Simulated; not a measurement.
# What MP2 and CCSD(T) cost for CH6N2OSi2

CH6N2OSi2 (SMILES N#C[SiH2]N[SiH2]O) has 12 atoms, and is taken here as neutral and with spin multiplicity 3, which need not be its ground state. A run at the CCSD(T)/def2-SVP level (122 basis functions) finished in 2.3 min, on 2 threads of an Arm Neoverse V2.

Neighbour distances include: Si–O 1.67 Å, Si–N 1.74 to 1.75 Å, Si–C 1.91 Å, C–N 1.29 Å. Single points, computed with an electronic-structure code. Settings: unrestricted. Each one ran with 2 threads of an Arm Neoverse V2.
- MP2 (def2-TZVPP, 292 functions; 14 frozen orbitals): 1.8 min; energy −804.03822 hartree, correlation energy −0.95745 hartree
- CCSD(T) (def2-SVP, 122 functions; 14 frozen orbitals): 2.3 min; energy −803.44729 hartree, correlation energy −0.85943 hartree

No ratio is drawn from the two times, since the runs differ in settings.

The CCSD(T)/def2-SVP run was launched with `dft run input.yaml --threads 2 --pin off --max-ram 5220MiB --events-out events.jsonl --progress --plain --runs-dir runs`.

Times are wall-clock times, each measured once on a host shared with other jobs, which makes it rough. The times of the program are those of a development build of December 2026. Unless noted, its times include a search for a lower state from other starts. Results belong to these settings; their convergence is not shown here.
